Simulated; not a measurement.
# What PBE and CCSD(T) cost for Li2F

Li2F has 3 atoms, and is taken here with a charge of +1 and with spin multiplicity 5, which need not be its ground state. A run at the CCSD(T)/def2-TZVPP level (69 basis functions) finished in 1.2 s, on 2 threads of an Arm Neoverse V2, building on an earlier run.

No bond of normal length joins Li, Li and F, which come within 3.52 Å. Single points, run with an electronic-structure code. Settings: unrestricted; no search from other starts. Each run used 2 threads of an Arm Neoverse V2.

| Method | Basis | Energy (hartree) | Correlation energy (hartree) | Wall time | Notes |
| --- | --- | --- | --- | --- | --- |
| LDA | def2-TZVP (59 functions) | −113.17304 | – | 0.40 s | started from an earlier run |
| PBE-D4 | def2-TZVP (59 functions) | −113.98511 | – | 1.0 s | started from an earlier run |
| r²SCAN-D4 | def2-TZVP (59 functions) | −114.08080 | – | 2.0 s | started from an earlier run |
| HF | STO-3G (15 functions) | −112.17943 | – | 0.10 s |  |
| CAM-B3LYP-D4 | def2-TZVP (59 functions) | −114.07641 | – | 1.1 s | started from an earlier run |
| LC-ωPBE | def2-TZVP (59 functions) | −114.04294 | – | 1.2 s | started from an earlier run |
| ωB97X-V | def2-TZVP (59 functions) | −114.08429 | – | 4.7 s | started from an earlier run |
| B2PLYP | def2-TZVP (59 functions) | −114.07073 | – | 1.1 s | 1 frozen orbital; started from an earlier run |
| MP2 | def2-TZVP (59 functions) | −113.93890 | −0.20409 | 0.20 s | 1 frozen orbital; started from an earlier run |
| RPA@PBE | def2-TZVP (59 functions) | −114.14522 | −0.42066 | 1.9 s | 1 frozen orbital; started from an earlier run |
| CCSD(T) | def2-TZVPP (69 functions) | −113.97167 | −0.23166 | 1.2 s | 1 frozen orbital; started from an earlier run |

No ratio to PBE-D4/def2-TZVP is drawn for the higher levels, because of different settings or a start from an earlier run.

The CCSD(T)/def2-TZVPP run was launched with `dft run in.yaml --threads 2 --pin off --events-out ev --progress --plain --max-ram 4352MiB`.

Each time is the wall time of a single run on a host shared with other jobs, which makes it rough. The times of the program are those of a development build of December 2026. Results belong to these settings; their convergence is not shown here.
